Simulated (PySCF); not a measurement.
# What CAM-B3LYP and PBE0 cost for CH8PS

CH8PS (SMILES CS.[PH4+]) has 11 atoms, and is taken here with a charge of +1 and with spin multiplicity 1. An NMR calculation at the PBE0/pcSseg-2 level (234 basis functions) finished in 22 s in PySCF, on 1 thread of an Arm Neoverse V2. Every run below took under a minute.

Neighbour distances: C–S 1.82 Å, S–H 1.35 Å, P–H 1.41 to 1.58 Å, C–H 1.10 Å. No bond of normal length joins CH4S and PH4, which come within 1.88 Å. TDDFT calculation with polarisability, run with PySCF 2.14.0 (with in-house routines). Settings: def2-SVPD (135 functions); density fitting. CAM-B3LYP (6 singlets and 2 triplets) took 10 s on 1 thread of an Arm Neoverse V2. Result: lowest singlet excitation 5.92 eV, HOMO–LUMO gap 9.29 eV.

The geometry is the same as above. NMR calculation with field gradients, computed with PySCF 2.14.0 (with in-house routines). Settings: pcSseg-2 (234 functions); density fitting. PBE0 took 22 s on 1 thread of an Arm Neoverse V2. Result: mean C shielding 173.7 ppm, mean H shielding 25.54 ppm, HOMO–LUMO gap 6.95 eV.

Each time is the wall time of a single run on a host shared with other jobs, which makes it rough. The results hold for the settings shown, and need not be converged.
